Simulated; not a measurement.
# How long does r²SCAN take for CHBrLiSi?

CHBrLiSi (SMILES [Br][Li]1[CH][Si]1) has 5 atoms, and is taken here as neutral and with spin multiplicity 2. A run at the r²SCAN-D4/def2-SVP level (78 basis functions) needed 5.1 s, on 2 threads of an Intel Xeon at 2.7 GHz.

Neighbour distances include: Li–Br 2.31 Å, Si–C 1.75 Å, Li–Si 2.70 Å, Li–C 2.08 Å. Single points, computed with an electronic-structure code. Settings: unrestricted. Each run used 2 threads of an Intel Xeon at 2.7 GHz.

| Method | Basis | Energy (hartree) | Wall time | Notes |
| --- | --- | --- | --- | --- |
| r²SCAN-D4 | def2-SVP (78 functions) | −2909.31583 | 5.1 s | no search from other starts |
| HF | STO-3G (38 functions) | −2875.56292 | 1.8 s |  |

No ratio is drawn from the two times, since the runs differ in settings.

The r²SCAN-D4/def2-SVP run was launched with `dft run input.yaml --threads 2 --pin off --max-ram 4350MiB --events-out events.jsonl --progress --plain --runs-dir runs`.

Times are wall-clock times, each measured once on a shared host, where other jobs can slow it. The program was a development build of December 2026, and later builds may differ in speed. Unless noted, its times include a search for a lower state from other starts. The results hold for the settings shown, and need not be converged.
